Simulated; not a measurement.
# Timings for SnSiH3OCl3: r²SCAN, CCSD(T) and more

SnSiH3OCl3 has 9 atoms, and is taken here as neutral and with spin multiplicity 1. A run at the CCSD(T)/def2-SVP level (127 basis functions) took 25 s, on 2 threads of an Arm Neoverse V2. Every run below took under a minute.

Neighbour distances include: Sn–Cl 2.40 to 2.89 Å, Si–Cl 2.15 Å, Si–O 1.63 Å, Si–H 1.48 Å. Single points, computed with an electronic-structure code. Settings: core potential. Hardware for each run: 2 threads of an Arm Neoverse V2.
- PBE0 (def2-SVPD, 184 functions; also forces): 9.6 s; energy −1960.43151 hartree, HOMO–LUMO gap 5.55 eV, dipole 2.22 D
- MP2 (def2-TZVPP, 291 functions; 25 frozen orbitals): 13 s; energy −1958.95026 hartree, correlation energy −1.24628 hartree
- CCSD(T) (def2-SVP, 127 functions; 25 frozen orbitals): 25 s; energy −1957.87491 hartree, correlation energy −0.85549 hartree

No ratio to PBE0/def2-SVPD is drawn for MP2/def2-TZVPP or CCSD(T)/def2-SVP, since the runs differ in settings.

Another geometry was used too. Neighbour distances include: Sn–Cl 2.39 to 2.76 Å, Si–Cl 2.10 Å, Si–O 1.59 Å, Si–H 1.45 Å. Single point, run with an electronic-structure code. Settings: def2-SVP (127 functions); no search from other starts; core potential. r²SCAN-D4 took 3.0 s on 2 threads of an Arm Neoverse V2. Result: energy −1960.97747 hartree, HOMO–LUMO gap 4.24 eV.

The CCSD(T)/def2-SVP run was launched with `dft run input.yaml --threads 2 --pin off --max-ram 6090MiB --events-out events.jsonl --progress --plain --runs-dir runs`.

Each time is the wall time of a single run on a shared host, where other jobs can slow it. The program was a development build of December 2026, and later builds may differ in speed. Unless noted, its times include a search for a lower state from other starts. The results hold for the settings shown, and need not be converged.
